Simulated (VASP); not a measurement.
What PBE and r²SCAN cost for H

The system is a periodic cell of composition H. A run at the r²SCAN level (3 atoms, 8×7×5 shifted k mesh) took 51 s in VASP, with 1 MPI rank on an AMD EPYC (Zen 5).

Cell: 3 atoms, space group P1, edges of 2.612, 2.760 and 3.637 Å, angles of 89.1°, 89.1° and 120.2°, 7.55 Å³ per atom. Single points with forces, stress and fields on a grid, run with VASP 6.6.1. Settings: an 8×7×5 shifted k mesh; no spin polarisation. Each run used 1 MPI rank on an AMD EPYC (Zen 5).

Method  Basis            Gap (eV)  Pressure (GPa)  Largest force (eV/Å)  Wall time
PBE     PAW (H), 500 eV  none      −19.5           1.560                 15 s
r²SCAN  PAW (H), 550 eV  none      −20.2           1.726                 51 s

No cost ratio is given, since the runs differ in settings. The forces show that the atoms are well away from equilibrium. The time of r²SCAN includes a first step with PBE, which took 13 s.

Each step of the r²SCAN run was launched with:
    mpirun -np 1 vasp_std > vasp.out

Each time is the wall time of a single run on a shared host, where other jobs can slow it. Results belong to these settings; their convergence is not shown here.
